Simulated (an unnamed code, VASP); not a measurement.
# Timings for Ga: PBE, HSE06 and more

The system is a crystal of composition Ga. A run at the HSE06 level (1 atom, 8×8×8 k mesh) finished in 85 min in VASP, with 1 MPI rank on a virtual AMD Turin.

Cell: 1 atom, space group Im-3m, edges of 2.924 Å, angles of 109.5°, 19.24 Å³ per atom. Single points, run with VASP 6.6.1. Settings: plane waves to 520 eV with PAW (Ga_d); no spin polarisation.
- PBE (24×24×24 mesh; also fields on a grid): 53 s with 1 MPI rank on an AMD EPYC 9R45 (Zen 5); no gap, pressure 0.0 GPa
- r²SCAN (18×18×18 mesh): 78 s with 1 MPI rank on an Intel Xeon 6975P-C (Granite Rapids); no gap, pressure −2.9 GPa
- HSE06 (8×8×8 mesh; also fields on a grid): 85 min with 1 MPI rank on a virtual AMD Turin; no gap, pressure −0.8 GPa

No ratio to PBE is drawn for r²SCAN or HSE06, since the runs differ in hardware and settings. The times of r²SCAN and HSE06 include a first step with PBE, which took 17 s and 8.1 s. A busy host probably lengthened the run of HSE06.

Starting cell: 2 atoms, space group Fd-3m, edges of 4.214 Å, angles of 60°, 26.45 Å³ per atom. Relaxations of cell and atoms, computed with the unnamed code. Settings: a 9×9×9 k mesh; no spin polarisation.
- BLYP (plane waves to 420 eV with PAW (another set); also fields on a grid): relaxed volume 27.61 Å³/atom, no gap
- r²SCAN (plane waves to 500 eV with PAW (another set)): relaxed volume 24.10 Å³/atom, no gap

Each step of the HSE06 run was launched with `mpirun -np 1 vasp_std > vasp.out`.

Each time is the wall time of a single run on a host shared with other jobs, which makes it rough. The unnamed code was a development build of December 2026. The results hold for the settings shown, and need not be converged.
